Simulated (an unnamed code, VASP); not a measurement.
# Lu2YAs3: results and run times by method

The system is a crystal of composition Lu2YAs3. A relaxation of cell and atoms at the r²SCAN+rVV10 level (6 atoms, 6×6×6 k mesh) took 5.2 min in the unnamed code, on 2 threads of an AMD EPYC (Zen 3).

Starting cell: 6 atoms, space group P6/mmm, edges of 6.621, 6.621 and 3.846 Å, angles of 90°, 90° and 120°, 24.33 Å³ per atom. Relaxation of cell and atoms, run with the unnamed code. Further output: fields on a grid. Settings: plane waves to 500 eV with PAW; a 6×6×6 k mesh; no spin polarisation. r²SCAN+rVV10 took 5.2 min on 2 threads of an AMD EPYC (Zen 3). Result: relaxed volume 25.24 Å³/atom, no gap.

The cell is the same as at the start above. Single point with forces and stress, run with VASP 6.6.1. Settings: plane waves to 600 eV with PAW (As, Lu, Y_sv); a 6×6×6 k mesh; no spin polarisation; PBEsol. Result: no gap, pressure 0.3 GPa.

The r²SCAN+rVV10 run was launched with `dft run input.yaml --threads 2 --pin off --max-ram 2211MiB --backend cpu --events-out ev --progress --plain --runs-dir out`.

Times are wall-clock times, each measured once on a shared host, where other jobs can slow it. The unnamed code was a development build of December 2026, and later builds may differ in speed. The results hold for the settings shown, and need not be converged.
